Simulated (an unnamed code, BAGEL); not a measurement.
# CH4GeS at 2 levels of theory: results, times and hardware

CH4GeS (SMILES S=[CH][GeH3]) has 7 atoms, and is taken here as neutral and with spin multiplicity 3, which need not be its ground state. A run at the ωB97/pcseg-2 level (163 basis functions) needed 15 s in the unnamed code, on 2 threads of an Arm Neoverse V1.

Neighbour distances: Ge–C 1.96 Å, C–S 1.61 Å, Ge–H 1.53 to 1.54 Å, C–H 1.09 Å. Single point, computed with the unnamed code. Settings: pcseg-2 (163 functions); unrestricted. ωB97 took 15 s on 2 threads of an Arm Neoverse V1. Result: energy −2515.82457 hartree.

Neighbour distances: Ge–C 1.96 Å, C–S 1.61 Å, Ge–H 1.53 to 1.54 Å, C–H 1.09 Å. Single point, computed with BAGEL 1.2.2. Settings: cc-pVDZ (79 functions); restricted open-shell; density fitting with qzvpp-jkfit. HF took 3.3 s on 1 thread of an Intel Xeon 6975P-C (Granite Rapids). Result: energy −2512.97889 hartree, dipole 0.84 D.

The ωB97/pcseg-2 run was launched with `dft run in.yaml --threads 2 --pin off --events-out ev --progress --plain --max-ram 4352MiB`.

Each time is the wall time of a single run on a shared host, where other jobs can slow it. The unnamed code was a development build of December 2026, and later builds may differ in speed. Unless noted, its times include a search for a lower state from other starts. The results hold for the settings shown, and need not be converged.
